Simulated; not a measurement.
# How long does r²SCAN take for CH3LiS2?

CH3LiS2 has 7 atoms, and is taken here as neutral and with spin multiplicity 1. A run at the r²SCAN-D4/def2-SVP level (74 basis functions) took 3.6 s, on 1 thread of an Intel Xeon Platinum 8259CL (Cascade Lake). Every run below took under ten seconds.

Neighbour distances include: S–S 1.93 Å, C–S 1.64 Å, Li–S 2.46 to 2.48 Å, Li–C 2.32 Å. Single points, computed with an electronic-structure code. Each one ran with 1 thread of an Intel Xeon Platinum 8259CL (Cascade Lake).

| Method | Basis | Energy (hartree) | Wall time | Notes |
| --- | --- | --- | --- | --- |
| r²SCAN-D4 | def2-SVP (74 functions) | −843.35797 | 3.6 s | no search from other starts |
| HF | STO-3G (31 functions) | −832.72845 | 0.24 s |  |

No cost ratio is given, since the runs differ in settings.

The r²SCAN-D4/def2-SVP run was launched with `dft run input.yaml --threads 1 --pin off --max-ram 2610MiB --events-out events.jsonl --progress --plain --runs-dir runs`.

Times are wall-clock times, each measured once on a shared host, where other jobs can slow it. The program was a development build of December 2026, and later builds may differ in speed. Unless noted, its times include a search for a lower state from other starts. The results hold for the settings shown, and need not be converged.
